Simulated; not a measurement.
# GeSiH3OF2 at 4 levels of theory: results, times and hardware

GeSiH3OF2 (SMILES F[SiH2][OH+][Ge][F]) has 8 atoms, and is taken here with a charge of +1 and with spin multiplicity 1. A run at the CCSD(T)/def2-SVP level (107 basis functions) took 6.6 s, on 2 threads of an Intel Xeon 6975P-C (Granite Rapids). Every run below took under ten seconds.

Neighbour distances include: Ge–F 1.73 Å, Ge–O 2.06 Å, Si–F 1.61 Å, Si–O 1.77 Å. Single points, computed with an electronic-structure code. Hardware for each run: 2 threads of an Intel Xeon 6975P-C (Granite Rapids).
- PBE0 (def2-TZVPD, 244 functions; also forces): 5.7 s; energy −2642.57144 hartree, HOMO–LUMO gap 6.84 eV
- MP2 (def2-TZVPP, 225 functions; 17 frozen orbitals): 3.6 s; energy −2640.91337 hartree, correlation energy −1.07385 hartree
- CCSD(T) (def2-SVP, 107 functions; 17 frozen orbitals): 6.6 s; energy −2640.00331 hartree, correlation energy −0.89370 hartree

No ratio to PBE0/def2-TZVPD is drawn for MP2/def2-TZVPP or CCSD(T)/def2-SVP, since the runs differ in settings.

Another geometry was used too. Neighbour distances include: Ge–F 1.75 Å, Ge–O 2.17 Å, Si–F 1.62 Å, Si–O 1.71 Å. Single point, computed with an electronic-structure code. Settings: def2-SVP (107 functions); no search from other starts. r²SCAN-D4 took 1.0 s on 2 threads of an Intel Xeon 6975P-C (Granite Rapids). Result: energy −2642.34997 hartree, HOMO–LUMO gap 5.06 eV.

The CCSD(T)/def2-SVP run was launched with `dft run input.yaml --threads 2 --pin off --max-ram 4350MiB --events-out events.jsonl --progress --plain --runs-dir runs`.

Each time is the wall time of a single run on a shared host, where other jobs can slow it. The times of the program are those of a development build of December 2026. Unless noted, its times include a search for a lower state from other starts. The results hold for the settings shown, and need not be converged.
